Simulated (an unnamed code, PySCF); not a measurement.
# The cost of calculations on C2F4

C2F4 (SMILES F[C]C(F)(F)F) has 6 atoms, and is taken here as neutral and with spin multiplicity 3, which need not be its ground state. A run at the CCSD(T)/def2-SVP level (84 basis functions) needed 97 s in the unnamed code, on 1 thread of an AMD EPYC (Zen 3).

Neighbour distances: C–F 1.31 to 1.35 Å, C–C 1.49 Å. Single points, run with the unnamed code. Settings: unrestricted. Each run used 1 thread of an AMD EPYC (Zen 3).
- MP2 (def2-TZVPP, 186 functions; 6 frozen orbitals): 21 s; energy −474.82984 hartree, correlation energy −1.24044 hartree
- CCSD(T) (def2-SVP, 84 functions; 6 frozen orbitals): 97 s; energy −473.97771 hartree, correlation energy −0.97836 hartree

No cost ratio is given, since the runs differ in settings.

Another geometry was used too. Neighbour distances: C–F 1.29 to 1.34 Å, C–C 1.49 Å. Single point, run with PySCF 2.14.0 (with in-house routines). Settings: def2-TZVP (186 functions); unrestricted; density fitting. ωB97X-D3(BJ) result: energy −475.68977 hartree, dipole 0.81 D.

Another geometry was used too. Neighbour distances: C–F 1.31 to 1.35 Å, C–C 1.47 Å. Single point, computed with the unnamed code. Settings: def2-SVP (84 functions); unrestricted; no search from other starts. r²SCAN-D4 took 9.1 s on 1 thread of an AMD EPYC (Zen 3). Result: energy −474.86942 hartree.

The CCSD(T)/def2-SVP run was launched with `dft run input.yaml --threads 1 --pin off --max-ram 2610MiB --events-out events.jsonl --progress --plain --runs-dir runs`.

Times are wall-clock times, each measured once on a host shared with other jobs, which makes it rough. The times of the unnamed code are those of a development build of December 2026. Unless noted, its times include a search for a lower state from other starts. Results belong to these settings; their convergence is not shown here.
